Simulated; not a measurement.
# C3H7NO2Si at 3 levels of theory: results, times and hardware

C3H7NO2Si (SMILES CC(C#N)O[SiH2]O) has 14 atoms, and is taken here as neutral and with spin multiplicity 1. A run at the CCSD(T)/def2-SVP level (137 basis functions) needed 17 s, on 4 threads of an Arm Neoverse V2. Every run below took under a minute.

Neighbour distances include: Si–O 1.67 to 1.70 Å, C–O 1.42 Å, C–N 1.17 Å, C–C 1.48 to 1.53 Å. Single points, computed with an electronic-structure code. Each run used 4 threads of an Arm Neoverse V2.

| Method | Basis | Energy (hartree) | Correlation energy (hartree) | Wall time | Notes |
| --- | --- | --- | --- | --- | --- |
| MP2 | def2-TZVPP (326 functions) | −612.28768 | −1.27979 | 6.0 s | 11 frozen orbitals |
| CCSD(T) | def2-SVP (137 functions) | −611.62597 | −1.11294 | 17 s | 11 frozen orbitals |

No cost ratio is given, since the runs differ in settings.

Another geometry was used too. Neighbour distances include: Si–O 1.62 to 1.63 Å, C–O 1.40 Å, C–N 1.14 Å, C–C 1.45 to 1.53 Å. Single point, computed with an electronic-structure code. Settings: def2-SVP (137 functions); no search from other starts. r²SCAN-D4 took 1.4 s on 4 threads of an Arm Neoverse V2. Result: energy −612.73204 hartree.

The CCSD(T)/def2-SVP run was launched with `dft run input.yaml --threads 4 --pin off --max-ram 7830MiB --events-out events.jsonl --progress --plain --runs-dir runs`.

Times are wall-clock times, each measured once on a host shared with other jobs, which makes it rough. The times of the program are those of a development build of December 2026. Unless noted, its times include a search for a lower state from other starts. The results hold for the settings shown, and need not be converged.
